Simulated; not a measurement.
# What PBE and HSE06 cost for Si11AsHO24

The system is a supercell of composition Si11AsHO24. A run at the HSE06 level (37 atoms, 1×1×1 shifted k mesh) finished in 28 s, on 8 threads of an Arm Neoverse V1, building on an earlier run. Every run below took under a minute.

Cell: 37 atoms, edges of 7.454, 7.454 and 10.042 Å, angles of 70.3°, 70.3° and 71.4°, 13.00 Å³ per atom. Single points with forces, computed with an electronic-structure code. Settings: a 1×1×1 shifted k mesh; no spin polarisation. Each one ran with 8 threads of an Arm Neoverse V1.
- LDA (plane waves to 420 eV with PAW (an earlier set)): 3.4 s; gap 4.97 eV, largest force 0.635 eV/Å
- PBE (plane waves to 550 eV with PAW (an earlier set)): 4.4 s; gap 5.16 eV, largest force 0.009 eV/Å
- r²SCAN (plane waves to 500 eV with PAW (an earlier set)): 5.9 s; gap 5.63 eV, largest force 0.764 eV/Å
- HSE06 (plane waves to 420 eV with PAW (an earlier set); started from an earlier run; also populations and analysis of states): 28 s; gap 6.59 eV, largest force 1.012 eV/Å

No ratio to PBE is drawn for r²SCAN or HSE06, since the runs differ in settings. From LDA to HSE06 the gap goes from 4.97 to 6.59 eV.

The HSE06 run was launched with `dft run input.yaml --threads 8 --pin off --max-ram 18841MiB --backend cpu --events-out ev --progress --plain --runs-dir out`.

Times are wall-clock times, each measured once on a shared host, where other jobs can slow it. The times of the program are those of a development build of December 2026. Gaps lie between the cell's highest filled and lowest empty level on the k mesh. The 1×1×1 mesh is coarse, and a denser one would cost more. The results hold for the settings shown, and need not be converged.
